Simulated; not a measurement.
# How long does r²SCAN take for Ti3SnO8?

The system is a crystal of composition Ti3SnO8. A run at the r²SCAN level (12 atoms, 6×6×6 k mesh) took 45 s, on 4 threads of an Intel Xeon at 2.7 GHz. Every run below took under five minutes.

Cell: 12 atoms, space group Immm, edges of 5.590 Å, angles of 114.3°, 107.1° and 107.1°, 11.14 Å³ per atom. Single points with forces, stress, bands on a path, DOS and populations, computed with an electronic-structure code. Settings: a 6×6×6 k mesh; no spin polarisation. Each one ran with 4 threads of an Intel Xeon at 2.7 GHz.
- PBE (plane waves to 420 eV with PAW): 43 s; gap 1.71 eV, pressure 0.0 GPa, largest force 0.003 eV/Å
- r²SCAN (plane waves to 500 eV with PAW; also fields on a grid): 45 s; gap 2.14 eV, pressure −6.0 GPa, largest force 0.212 eV/Å

No cost ratio is given, since the runs differ in settings.

Starting cell: 12 atoms, space group Immm, edges of 5.532 Å, angles of 107.3°, 107.3° and 113.9°, 10.81 Å³ per atom. Relaxation of cell and atoms, run with an electronic-structure code. Settings: plane waves to 500 eV with PAW; a 6×6×6 k mesh; no spin polarisation. r²SCAN took 88 s on 2 threads of an Intel Xeon Platinum 8488C (Sapphire Rapids). Result: relaxed volume 10.84 Å³/atom, gap 2.20 eV.

The r²SCAN (single point) run was launched with `dft run input.yaml --threads 4 --pin off --max-ram 8192MiB --backend cpu --events-out ev --progress --plain --runs-dir out`.

Each time is the wall time of a single run on a shared host, where other jobs can slow it. The program was a development build of December 2026, and later builds may differ in speed. Gaps are read on the k mesh, which can miss the band edges. Results belong to these settings; their convergence is not shown here.
